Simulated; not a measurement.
# BNH5Cl at 12 levels of theory: results, times and hardware

BNH5Cl has 8 atoms, and is taken here as neutral and with spin multiplicity 1. A run at the CCSD(T)/def2-TZVPP level (174 basis functions) took 11 s, on 2 threads of an Intel Xeon 6975P-C (Granite Rapids).

Neighbour distances: B–N 1.39 Å, Cl–H 1.29 Å, N–H 1.01 Å, B–H 1.19 Å. No bond of normal length joins BNH4 and HCl, which come within 2.12 Å. Single points, run with an electronic-structure code. Each run used 2 threads of an Intel Xeon 6975P-C (Granite Rapids).

| Method | Basis | Energy (hartree) | Correlation energy (hartree) | HOMO–LUMO gap (eV) | Wall time | Notes |
| --- | --- | --- | --- | --- | --- | --- |
| BLYP-D4 | def2-TZVPP (174 functions) | −542.85957 | – | – | 0.90 s |  |
| PBE-D4 | def2-TZVPP (174 functions) | −542.58718 | – | – | 0.80 s |  |
| B97M-V | def2-TZVPP (174 functions) | −542.77182 | – | – | 2.9 s |  |
| r²SCAN-D4 | def2-TZVPP (174 functions) | −542.80894 | – | – | 1.4 s |  |
| HF | STO-3G (24 functions) | −535.60315 | – | – | 0.10 s |  |
| B3LYP-D4 | def2-TZVPP (174 functions) | −542.92855 | – | – | 1.1 s |  |
| PBE0-D4 | def2-TZVPP (174 functions) | −542.63771 | – | 8.68 | 1.1 s |  |
| ωB97M-V | def2-TZVPP (174 functions) | −542.82009 | – | – | 3.0 s |  |
| PBE-QIDH | def2-TZVPP (174 functions) | −542.54182 | – | – | 2.0 s | 7 frozen orbitals |
| MP2 | def2-QZVPP (334 functions) | −542.22360 | −0.57749 | – | 7.0 s | 7 frozen orbitals |
| RPA@PBE | def2-TZVPP (174 functions) | −542.51008 | −0.91126 | – | 1.9 s | 7 frozen orbitals |
| CCSD(T) | def2-TZVPP (174 functions) | −542.22704 | −0.59806 | – | 11 s | 7 frozen orbitals |

With matching settings and hardware, PBE-QIDH/def2-TZVPP took about 0.69 times as long as B97M-V/def2-TZVPP, RPA@PBE/def2-TZVPP about 0.64 times and CCSD(T)/def2-TZVPP about 3.8 times. A ratio under one can come from fewer iterations or a quieter host. No ratio to B97M-V/def2-TZVPP is drawn for MP2/def2-QZVPP, since the runs differ in settings.

The CCSD(T)/def2-TZVPP run was launched with `dft run in.yaml --threads 2 --pin off --events-out ev --progress --plain --max-ram 4352MiB`.

Each time is the wall time of a single run on a shared host, where other jobs can slow it. The times of the program are those of a development build of December 2026. Unless noted, its times include a search for a lower state from other starts. The results hold for the settings shown, and need not be converged.
